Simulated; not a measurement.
What PBE and PBE0 cost for C3H3CuN2

C3H3CuN2 has 9 atoms, and is taken here with a charge of +1 and with spin multiplicity 2. A run at the PBE0-D4/def2-SVP level (116 basis functions) took 21 s, on 1 thread of an Arm Neoverse V2.

Neighbour distances: Cu–C 1.85 to 1.88 Å, C–N 1.16 to 1.41 Å, C–H 1.10 Å. Single point with forces, computed with an electronic-structure code. Settings: def2-SVP (116 functions); unrestricted. PBE0-D4 took 21 s on 1 thread of an Arm Neoverse V2. Result: energy −1864.87869 hartree.

Another geometry was used too. Neighbour distances: Cu–C 1.82 to 1.87 Å, C–N 1.18 to 1.41 Å, C–H 1.11 Å. Single point with forces, run with an electronic-structure code. Settings: def2-SVP (116 functions); unrestricted. PBE-D4 took 13 s on 1 thread of an Intel Xeon 6975P-C (Granite Rapids). Result: energy −1864.88585 hartree.

The PBE0-D4 run was launched with:
    dft run input.yaml --threads 1 --pin off --max-ram 2560MiB --backend cpu --events-out ev --progress --plain --runs-dir out

Times are wall-clock times, each measured once on a shared host, where other jobs can slow it. The times of the program are those of a development build of December 2026. Unless noted, its times include a search for a lower state from other starts. The results hold for the settings shown, and need not be converged.
